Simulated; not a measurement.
# How long does PBE0 take for CuZn2?

CuZn2 has 3 atoms, and is taken here with a charge of +1 and with spin multiplicity 1. A run at the PBE0-D4/def2-TZVP level (141 basis functions) needed 2.6 s, on 4 threads of an Arm Neoverse V1, building on an earlier run. Every run below took under ten seconds.

Neighbour distances: Cu–Zn 2.47 Å. Single points, computed with an electronic-structure code. Settings: def2-TZVP (141 functions); no search from other starts; started from an earlier run. Each run used 4 threads of an Arm Neoverse V1.

| Method | Energy (hartree) | HOMO–LUMO gap (eV) | Wall time |
| --- | --- | --- | --- |
| PBE-D4 | −5198.33560 | 2.34 | 1.4 s |
| r²SCAN-D4 | −5199.04800 | 2.63 | 3.0 s |
| PBE0-D4 | −5198.36325 | 4.48 | 2.6 s |

No ratio to PBE-D4 is drawn for r²SCAN-D4 or PBE0-D4, because of a start from an earlier run.

The PBE0-D4 run was launched with `dft run in.yaml --threads 4 --pin off --events-out ev --progress --plain --max-ram 3916MiB`.

Times are wall-clock times, each measured once on a host shared with other jobs, which makes it rough. The times of the program are those of a development build of December 2026. The results hold for the settings shown, and need not be converged.
